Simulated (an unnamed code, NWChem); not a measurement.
# What BLYP and CCSD(T) cost for CH3FSSi

CH3FSSi (SMILES FC1[SiH2]S1) has 7 atoms, and is taken here as neutral and with spin multiplicity 1. A run at the CCSD(T)/def2-TZVPP level (188 basis functions) needed 52 s in the unnamed code, on 2 threads of an Arm Neoverse V1.

Neighbour distances include: Si–S 2.09 Å, C–S 1.84 Å, Si–C 1.86 Å, C–F 1.37 Å. Single points, run with the unnamed code. Each run used 2 threads of an Arm Neoverse V1.

| Method | Basis | Energy (hartree) | Correlation energy (hartree) | HOMO–LUMO gap (eV) | Dipole (D) | Wall time | Notes |
| --- | --- | --- | --- | --- | --- | --- | --- |
| BLYP-D4 | def2-TZVPP (188 functions) | −827.48400 | – | 4.73 | – | 2.2 s |  |
| revPBE-D4 | def2-TZVPP (188 functions) | −827.34439 | – | 4.82 | – | 2.1 s |  |
| B97M-V | def2-TZVPP (188 functions) | −827.29238 | – | 5.33 | – | 9.5 s |  |
| r²SCAN-D4 | def2-TZVPP (188 functions) | −827.38683 | – | 5.31 | 2.04 | 5.5 s | also forces |
| HSE06-D4 | def2-TZVPP (188 functions) | −827.08440 | – | 6.04 | – | 3.3 s |  |
| LC-ωPBE | def2-TZVPP (188 functions) | −827.21272 | – | 11.62 | – | 2.7 s |  |
| PBE0-D4 | def2-TZVPP (188 functions) | −827.10476 | – | 6.81 | – | 2.9 s |  |
| PBE-QIDH | def2-TZVPP (188 functions) | −826.90770 | – | – | – | 5.5 s | 12 frozen orbitals |
| MP2 | def2-QZVPP (344 functions) | −826.36418 | −0.76471 | – | – | 16 s | 12 frozen orbitals |
| RPA@PBE | def2-TZVPP (188 functions) | −826.67063 | −1.15320 | – | – | 4.6 s | 12 frozen orbitals |
| CCSD(T) | def2-TZVPP (188 functions) | −826.34299 | −0.76975 | – | – | 52 s | 12 frozen orbitals |

With matching settings and hardware, PBE-QIDH/def2-TZVPP took about 2.6 times as long as BLYP-D4/def2-TZVPP, RPA@PBE/def2-TZVPP about 2.1 times and CCSD(T)/def2-TZVPP about 24 times. No ratio to BLYP-D4/def2-TZVPP is drawn for r²SCAN-D4/def2-TZVPP or MP2/def2-QZVPP, since the runs differ in settings.

Neighbour distances include: Si–S 2.09 Å, C–S 1.84 Å, Si–C 1.86 Å, C–F 1.37 Å. Single points, computed with NWChem 7.3.0. Settings: 6-31G* (70 functions). Each one ran with 1 thread of an Intel Xeon Platinum 8488C (Sapphire Rapids).

| Method | Energy (hartree) | Correlation energy (hartree) | HOMO–LUMO gap (eV) | Dipole (D) | Notes |
| --- | --- | --- | --- | --- | --- |
| B3LYP | −827.40092 | – | 6.35 | 2.26 | also forces |
| CCSD(T) | −825.99141 | −0.54814 | – | – | 12 frozen orbitals |

The CCSD(T)/def2-TZVPP run was launched with `dft run in.yaml --threads 2 --pin off --events-out ev --progress --plain --max-ram 4352MiB`.

Times are wall-clock times, each measured once on a host shared with other jobs, which makes it rough. The unnamed code was a development build of December 2026, and later builds may differ in speed. Unless noted, its times include a search for a lower state from other starts. Results belong to these settings; their convergence is not shown here.
